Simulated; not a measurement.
# What r²SCAN and CCSD(T) cost for C2H5BOS

C2H5BOS (SMILES BC1OC1S) has 10 atoms, and is taken here as neutral and with spin multiplicity 1. A run at the CCSD(T)/def2-SVP level (99 basis functions) took 8.1 s, on 2 threads of an Arm Neoverse V2.

Neighbour distances include: C–S 1.81 Å, C–O 1.39 to 1.45 Å, C–C 1.49 Å, B–C 1.56 Å. Single points, run with an electronic-structure code. Each run used 2 threads of an Arm Neoverse V2.

| Method | Basis | Energy (hartree) | Correlation energy (hartree) | Wall time | Notes |
| --- | --- | --- | --- | --- | --- |
| MP2 | def2-TZVPP (236 functions) | −576.56518 | −0.83868 | 5.7 s | 9 frozen orbitals |
| CCSD(T) | def2-SVP (99 functions) | −576.11913 | −0.73913 | 8.1 s | 9 frozen orbitals |

No ratio is drawn from the two times, since the runs differ in settings.

Another geometry was used too. Neighbour distances include: C–S 1.81 Å, C–O 1.36 to 1.43 Å, C–C 1.49 Å, B–C 1.55 Å. Single point, run with an electronic-structure code. Settings: def2-SVP (99 functions); no search from other starts. r²SCAN-D4 took 2.1 s on 2 threads of an Arm Neoverse V2. Result: energy −577.01257 hartree, HOMO–LUMO gap 3.56 eV.

The CCSD(T)/def2-SVP run was launched with `dft run input.yaml --threads 2 --pin off --max-ram 5220MiB --events-out events.jsonl --progress --plain --runs-dir runs`.

Each time is the wall time of a single run on a shared host, where other jobs can slow it. The times of the program are those of a development build of December 2026. Unless noted, its times include a search for a lower state from other starts. The results hold for the settings shown, and need not be converged.
